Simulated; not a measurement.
# Timings for C3H2Br2N2: r²SCAN, CCSD(T) and more

C3H2Br2N2 (SMILES Brc1cnc(Br)[nH]1) has 9 atoms, and is taken here as neutral and with spin multiplicity 1. A run at the CCSD(T)/def2-SVP level (144 basis functions) finished in 99 s, on 2 threads of an Arm Neoverse V1. Every run below took under five minutes.

Neighbour distances include: C–Br 1.87 to 1.88 Å, C–N 1.31 to 1.39 Å, C–C 1.39 Å, N–H 1.02 Å. Single points, run with an electronic-structure code. Hardware for each run: 2 threads of an Arm Neoverse V1.

| Method | Basis | Energy (hartree) | Correlation energy (hartree) | Wall time | Notes |
| --- | --- | --- | --- | --- | --- |
| MP2 | def2-TZVPP (279 functions) | −5369.97590 | −1.42451 | 21 s | 23 frozen orbitals |
| CCSD(T) | def2-SVP (144 functions) | −5368.89831 | −1.23241 | 99 s | 23 frozen orbitals |

No cost ratio is given, since the runs differ in settings.

Another geometry was used too. Neighbour distances include: C–Br 1.86 to 1.87 Å, C–N 1.30 to 1.37 Å, C–C 1.37 Å, N–H 1.01 Å. Single point, computed with an electronic-structure code. Settings: def2-SVP (144 functions); no search from other starts. r²SCAN-D4 took 5.1 s on 2 threads of an Arm Neoverse V1. Result: energy −5372.39981 hartree, HOMO–LUMO gap 4.75 eV.

The CCSD(T)/def2-SVP run was launched with `dft run input.yaml --threads 2 --pin off --max-ram 5220MiB --events-out events.jsonl --progress --plain --runs-dir runs`.

Times are wall-clock times, each measured once on a host shared with other jobs, which makes it rough. The program was a development build of December 2026, and later builds may differ in speed. Unless noted, its times include a search for a lower state from other starts. The results hold for the settings shown, and need not be converged.
